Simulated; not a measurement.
# What PBEsol and r²SCAN cost for PbF4

The system is a crystal of composition PbF4. A relaxation of cell and atoms at the r²SCAN+rVV10 level (5 atoms, 6×6×6 k mesh) needed 29 s, on 2 threads of an Arm Neoverse V2.

Starting cell: 5 atoms, space group I-43m, edges of 4.563 Å, angles of 109.5°, 14.62 Å³ per atom. Relaxation of cell and atoms, run with an electronic-structure code. Settings: plane waves to 500 eV with PAW; a 6×6×6 k mesh; no spin polarisation. r²SCAN+rVV10 took 29 s on 2 threads of an Arm Neoverse V2. Result: relaxed volume 13.57 Å³/atom, gap 0.45 eV.

Starting cell: 10 atoms, space group P1, edges of 9.035, 4.579 and 4.560 Å, angles of 109.7°, 108.6° and 109.8°, 14.56 Å³ per atom. Relaxation of cell and atoms, computed with an electronic-structure code. Further output: fields on a grid. Settings: plane waves to 420 eV with PAW; a 6×6×6 k mesh; no spin polarisation. PBEsol took 15 min on 2 threads of an Arm Neoverse V2. Result: relaxed volume 15.48 Å³/atom, gap 2.09 eV.

The r²SCAN+rVV10 run was launched with `dft run input.yaml --threads 2 --pin off --max-ram 2211MiB --backend cpu --events-out ev --progress --plain --runs-dir out`.

Each time is the wall time of a single run on a shared host, where other jobs can slow it. The program was a development build of December 2026, and later builds may differ in speed. Gaps are read on the k mesh, which can miss the band edges. The results hold for the settings shown, and need not be converged.
